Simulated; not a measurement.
Li2Si2 at 3 levels of theory: results, times and hardware

Li2Si2 has 4 atoms, and is taken here as neutral and with spin multiplicity 1. A run at the PBE0-D4/def2-TZVP level (102 basis functions) took 0.80 s, on 4 threads of an Arm Neoverse V1.

Neighbour distances: Si–Si 2.11 Å, Li–Si 2.69 Å. Single points, run with an electronic-structure code. Settings: def2-TZVP (102 functions). Each one ran with 4 threads of an Arm Neoverse V1.

Method     Energy (hartree)  HOMO–LUMO gap (eV)  Wall time  Notes
PBE-D4     −593.67825        1.53                0.75 s     no search from other starts; started from an earlier run
r²SCAN-D4  −593.94635        1.77                1.6 s      no search from other starts; started from an earlier run
PBE0-D4    −593.73146        2.94                0.80 s

No ratio to PBE-D4 is drawn for r²SCAN-D4 or PBE0-D4, because of different settings or a start from an earlier run.

The PBE0-D4 run was launched with:
    dft run in.yaml --threads 4 --pin off --events-out ev --progress --plain --max-ram 3916MiB

Each time is the wall time of a single run on a shared host, where other jobs can slow it. The program was a development build of December 2026, and later builds may differ in speed. Unless noted, its times include a search for a lower state from other starts. The results hold for the settings shown, and need not be converged.
